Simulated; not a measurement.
# C6H10Cl2Ge: results and run times by method

C6H10Cl2Ge (SMILES C=C[CH2][Ge]([Cl])([Cl])[CH2]C=C) has 19 atoms, and is taken here as neutral and with spin multiplicity 1. A run at the CCSD(T)/def2-TZVPP level (458 basis functions) needed 41 s, on one NVIDIA H100 GPU and 4 threads of an AMD EPYC 7R13 (Zen 3). Every run below took under a minute.

Neighbour distances: Ge–Cl 2.16 Å, Ge–C 1.96 Å, C–C 1.33 to 1.49 Å, C–H 1.08 to 1.09 Å. Single points, run with an electronic-structure code. Each run used one NVIDIA H100 GPU and 4 threads of an AMD EPYC 7R13 (Zen 3).

| Method | Basis | Energy (hartree) | Correlation energy (hartree) | HOMO–LUMO gap (eV) | Dipole (D) | Wall time | Notes |
| --- | --- | --- | --- | --- | --- | --- | --- |
| LDA | def2-TZVPP (458 functions) | −3223.90415 | – | 4.32 | – | 2.6 s |  |
| BLYP-D4 | def2-TZVPP (458 functions) | −3232.20872 | – | 4.37 | – | 2.7 s |  |
| B97M-V | def2-TZVPP (458 functions) | −3231.63070 | – | 4.94 | – | 4.1 s |  |
| r²SCAN-D4 | def2-TZVPP (458 functions) | −3232.03624 | – | 4.83 | 2.79 | 3.6 s | also forces |
| HSE06-D4 | def2-TZVPP (458 functions) | −3231.37720 | – | 5.69 | – | 3.9 s |  |
| PBE0-D4 | def2-TZVPP (458 functions) | −3231.40720 | – | 6.46 | – | 2.7 s |  |
| r²SCANh-D4 | def2-TZVPP (458 functions) | −3232.01695 | – | 5.58 | – | 3.8 s |  |
| B2PLYP | def2-TZVPP (458 functions) | −3231.39663 | – | – | – | 5.5 s | 25 frozen orbitals |
| MP2 | def2-QZVPP (871 functions) | −3229.64301 | −1.98545 | – | – | 8.0 s | 25 frozen orbitals |
| RPA@PBE | def2-TZVPP (458 functions) | −3230.10581 | −2.63247 | – | – | 4.5 s | 25 frozen orbitals |
| CCSD(T) | def2-TZVPP (458 functions) | −3229.35462 | −1.77375 | – | – | 41 s | 25 frozen orbitals |

No ratio to LDA/def2-TZVPP is drawn for the higher levels, because of different settings or a GPU on a shared host.

The CCSD(T)/def2-TZVPP run was launched with `dft run in.yaml --threads 4 --pin off --events-out ev --progress --plain --max-ram 46080MiB --backend cuda --devices 0, --max-vram 37GiB`.

Each time is the wall time of a single run on a shared host, where other jobs can slow it. Other jobs may have used the GPU too. The times of the program are those of a development build of December 2026. Unless noted, its times include a search for a lower state from other starts. Results belong to these settings; their convergence is not shown here.
